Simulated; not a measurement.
Timings for CH6BFMgSi: HF and r²SCAN

CH6BFMgSi has 11 atoms, and is taken here as neutral and with spin multiplicity 1. A run at the r²SCAN-D4/def2-SVP level (108 basis functions) needed 2.5 s, on 2 threads of an Arm Neoverse V1.

Neighbour distances include: Mg–Si 2.78 Å, Si–F 1.80 Å, Mg–F 1.93 Å, Si–C 1.83 Å. Single points, run with an electronic-structure code. Hardware for each run: 2 threads of an Arm Neoverse V1.

Method     Basis                     Energy (hartree)  Wall time  Notes
r²SCAN-D4  def2-SVP (108 functions)  −655.59253        2.5 s      no search from other starts
HF         STO-3G (39 functions)     −646.07004        0.18 s

No cost ratio is given, since the runs differ in settings.

The r²SCAN-D4/def2-SVP run was launched with:
    dft run input.yaml --threads 2 --pin off --max-ram 4350MiB --events-out events.jsonl --progress --plain --runs-dir runs

Times are wall-clock times, each measured once on a host shared with other jobs, which makes it rough. The times of the program are those of a development build of December 2026. Unless noted, its times include a search for a lower state from other starts. Results belong to these settings; their convergence is not shown here.
